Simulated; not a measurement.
# AlPH2: results and run times by method

AlPH2 has 4 atoms, and is taken here as neutral and with spin multiplicity 5, which need not be its ground state. A run at the CCSDT(Q)/cc-pVTZ level (96 basis functions) took 47 s, on one NVIDIA H100 GPU and 2 threads of an AMD EPYC 7R13 (Zen 3). Every run below took under a minute.

Neighbour distances: Al–P 2.33 Å, Al–H 1.59 Å. Single points, run with an electronic-structure code.

| Method | Basis | Energy (hartree) | Correlation energy (hartree) | Wall time | Hardware | Notes |
| --- | --- | --- | --- | --- | --- | --- |
| BLYP | cc-pVTZ (96 functions) | −584.78532 | – | 17 s | 1 × NVIDIA H100 + 2 threads, AMD EPYC 7R13 (Zen 3) | unrestricted |
| PBE | cc-pVTZ (96 functions) | −584.48995 | – | 18 s | 1 × NVIDIA H100 + 2 threads, AMD EPYC 7R13 (Zen 3) | unrestricted |
| r²SCAN | cc-pVTZ (96 functions) | −584.73743 | – | 14 s | 1 × NVIDIA H100 + 2 threads, AMD EPYC 7R13 (Zen 3) | unrestricted |
| HF | cc-pVTZ (96 functions) | −583.67601 | – | 1.7 s | 1 thread, AMD EPYC 7R13 (Zen 3) | unrestricted |
| B3LYP | cc-pVTZ (96 functions) | −584.82585 | – | 14 s | 1 × NVIDIA H100 + 2 threads, AMD EPYC 7R13 (Zen 3) | unrestricted |
| PBE0 | cc-pVTZ (96 functions) | −584.54223 | – | 14 s | 1 × NVIDIA H100 + 2 threads, AMD EPYC 7R13 (Zen 3) | unrestricted |
| ωB97M-V | cc-pVTZ (96 functions) | −584.73110 | – | 18 s | 1 × NVIDIA H100 + 2 threads, AMD EPYC 7R13 (Zen 3) | unrestricted |
| B2PLYP | cc-pVTZ (96 functions) | −584.53835 | – | 17 s | 1 × NVIDIA H100 + 2 threads, AMD EPYC 7R13 (Zen 3) | 10 frozen orbitals; unrestricted |
| RPA@PBE | cc-pVTZ (96 functions) | −584.02781 | −0.38524 | 27 s | 1 × NVIDIA H100 + 2 threads, AMD EPYC 7R13 (Zen 3) | 10 frozen orbitals; unrestricted |
| CCSD(T) | cc-pVTZ (96 functions) | −583.88971 | −0.21369 | 17 s | 1 × NVIDIA H100 + 2 threads, AMD EPYC 7R13 (Zen 3) | 10 frozen orbitals; unrestricted |
| CCSD(T) | def2-QZVPP (200 functions) | −583.90858 | −0.22411 | 14 s | 4 threads, Arm Neoverse V2 | 10 frozen orbitals; unrestricted |
| CCSDT(Q) | cc-pVTZ (96 functions) | −583.89196 | −0.21593 | 47 s | 1 × NVIDIA H100 + 2 threads, AMD EPYC 7R13 (Zen 3) | 10 frozen orbitals; unrestricted |
| CCSDTQ | 6-31G (30 functions) | −583.66660 | −0.07653 | 13 s | 1 × NVIDIA H100 + 2 threads, AMD EPYC 7R13 (Zen 3) | 10 frozen orbitals; unrestricted |
| full CI | 6-31G (30 functions) | −583.66659 | – | 8.5 s | 1 × NVIDIA H100 + 2 threads, AMD EPYC 7R13 (Zen 3) | 10 frozen orbitals; restricted open-shell |

No ratio to PBE/cc-pVTZ is drawn for the higher levels, because of different hardware or settings or searches for a lower state. CCSDT(Q)/cc-pVTZ lies 2.25 millihartree below CCSD(T)/cc-pVTZ. A busy host probably lengthened several of these runs.

The CCSDT(Q)/cc-pVTZ run was launched with `dft run in.yaml --threads 2 --pin off --events-out ev --progress --plain --max-ram 24576MiB --backend cuda --devices 0, --max-vram 18GiB`.

Times are wall-clock times, each measured once on a shared host, where other jobs can slow it. Other jobs may have used the GPU too. The program was a development build of December 2026, and later builds may differ in speed. Unless noted, its times include a search for a lower state from other starts. Results belong to these settings; their convergence is not shown here.
